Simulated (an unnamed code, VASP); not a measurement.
# How long does G₀W₀@PBE take for LiTlS2?

The system is a crystal of composition LiTlS2. A run at the G₀W₀@PBE level (4 atoms, 4×4×2 k mesh) finished in 14 min in the unnamed code, on 2 threads of an Arm Neoverse V1.

Cell: 4 atoms, space group P-4m2, edges of 4.067, 4.067 and 5.719 Å, angles of 90°, 23.65 Å³ per atom. Single points, computed with the unnamed code. Settings: no spin polarisation.

| Method | Basis | k mesh | Gap (eV) | Pressure (GPa) | Largest force (eV/Å) | Wall time | Hardware | Notes |
| --- | --- | --- | --- | --- | --- | --- | --- | --- |
| PBE | PAW, 420 eV | 6×6×4 | 0.93 | 1.4 | 0.173 | 3.0 s | 2 threads, Arm Neoverse V2 | also forces, stress and bands on a path |
| r²SCAN | PAW, 500 eV | 6×6×4 | 1.20 | 0.0 | 0.001 | 7.0 s | 2 threads, Arm Neoverse V2 | also forces, stress and bands on a path |
| HSE06 | PAW, 420 eV | 4×4×4 | 1.79 | −0.5 | 0.161 | 31 s | 4 threads, Arm Neoverse V2 | also forces, stress, bands on a path and fields on a grid |
| PBE0 | PAW, 420 eV | 4×4×4 | 2.45 | −0.7 | 0.180 | 2.1 min | 2 threads, Arm Neoverse N1 | also forces, stress, bands on a path and fields on a grid |
| G₀W₀@HSE06 | PAW, 420 eV | 4×4×2 | 2.20 | – | – | 6.0 min | 2 threads, Arm Neoverse V1 | 355 empty bands; screening to 140 eV; contour deformation |
| G₀W₀@LDA | PAW, 420 eV | 4×4×2 | 1.49 | – | – | 3.0 min | 2 threads, Arm Neoverse V1 | 355 empty bands; screening to 140 eV; contour deformation |
| G₀W₀@PBE | PAW, 420 eV | 4×4×2 | 1.61 | – | – | 14 min | 2 threads, Arm Neoverse V1 | 653 empty bands; screening to 210 eV; contour deformation |

No ratio to PBE is drawn for the higher levels, since the runs differ in hardware or settings. The 2.20 eV of G₀W₀@HSE06 is a quasiparticle gap; its starting point has 1.79 eV.

Starting cell: 4 atoms, space group P-4m2, edges of 4.109, 4.109 and 5.757 Å, angles of 90°, 24.29 Å³ per atom. Relaxations of cell and atoms, run with VASP 6.6.1. Settings: plane waves to 600 eV with PAW (Li_sv, S, Tl_d); a 6×6×4 k mesh; no spin polarisation.

| Method | Relaxed volume (Å³/atom) | Gap (eV) |
| --- | --- | --- |
| LDA | 22.19 | 0.84 |
| r²SCAN | 23.60 | 1.22 |

The cell relaxes to 23.60 Å³ per atom with r²SCAN, against 22.19 with LDA.

Starting cell: 4 atoms, space group P-4m2, edges of 4.067, 4.067 and 5.719 Å, angles of 90°, 23.65 Å³ per atom. Relaxation of cell and atoms, computed with the unnamed code. Settings: plane waves to 420 eV with PAW; a 4×4×4 k mesh; no spin polarisation. HSE06 took 3.4 min on 2 threads of an Arm Neoverse N1. Result: relaxed volume 23.53 Å³/atom, gap 1.83 eV.

The G₀W₀@PBE run was launched with `dft run input.yaml --threads 2 --pin off --max-ram 3686MiB --backend cpu --events-out ev --progress --plain --runs-dir out`.

Each time is the wall time of a single run on a host shared with other jobs, which makes it rough. The unnamed code was a development build of December 2026, and later builds may differ in speed. Gaps are read on the k mesh, which can miss the band edges. The results hold for the settings shown, and need not be converged.
